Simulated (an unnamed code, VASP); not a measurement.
Timings for SrRh2: PBE and HSE06

The system is a crystal of composition SrRh2. A run at the HSE06 level (3 atoms, 5×5×5 k mesh) needed 74 min in VASP, with 4 MPI ranks on an Intel Xeon Platinum 8375C (Ice Lake).

Starting cell: 3 atoms, space group Fm-3m, edges of 4.592 Å, angles of 60°, 22.82 Å³ per atom. Relaxation of cell and atoms, computed with the unnamed code. Further output: fields on a grid. Settings: plane waves to 420 eV with PAW; a 12×12×12 k mesh; no spin polarisation; PBE. Result: relaxed volume 22.90 Å³/atom, no gap.

Another cell: 3 atoms, space group Fm-3m, edges of 4.161 Å, angles of 60°, 16.98 Å³ per atom. Single point with populations, run with VASP 6.6.1. Settings: plane waves to 400 eV with PAW (Rh_pv, Sr_sv); a 5×5×5 k mesh; spin-polarised. HSE06 took 74 min with 4 MPI ranks on an Intel Xeon Platinum 8375C (Ice Lake). Result: no gap, pressure 31.5 GPa.

The time of HSE06 includes a first step with PBE, which took 19 s.

Each step of the HSE06 run was launched with:
    mpirun -np 4 vasp_std > vasp.out

Each time is the wall time of a single run on a shared host, where other jobs can slow it. Results belong to these settings; their convergence is not shown here.
